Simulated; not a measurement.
# W4Si8H: results and run times by method

The system is a supercell of composition W4Si8H. A run at the r²SCAN level (13 atoms, 4×4×3 k mesh) finished in 12 s, on 4 threads of an Intel Xeon Platinum 8259CL (Cascade Lake).

Cell: 13 atoms, edges of 4.567, 4.567 and 7.868 Å, angles of 90°, 12.62 Å³ per atom. Single points with forces, computed with an electronic-structure code. Settings: a 4×4×3 k mesh; no spin polarisation. Each run used 4 threads of an Intel Xeon Platinum 8259CL (Cascade Lake).

| Method | Basis | Gap (eV) | Largest force (eV/Å) | Wall time |
| --- | --- | --- | --- | --- |
| LDA | PAW (an earlier set), 420 eV | none | 0.130 | 5.8 s |
| PBEsol | PAW (an earlier set), 420 eV | none | 0.050 | 7.7 s |
| r²SCAN | PAW (an earlier set), 500 eV | none | 0.108 | 12 s |

No ratio to LDA is drawn for r²SCAN, since the runs differ in settings.

The r²SCAN run was launched with `dft run input.yaml --threads 4 --pin off --max-ram 9420MiB --backend cpu --events-out ev --progress --plain --runs-dir out`.

Each time is the wall time of a single run on a shared host, where other jobs can slow it. The times of the program are those of a development build of December 2026. Results belong to these settings; their convergence is not shown here.
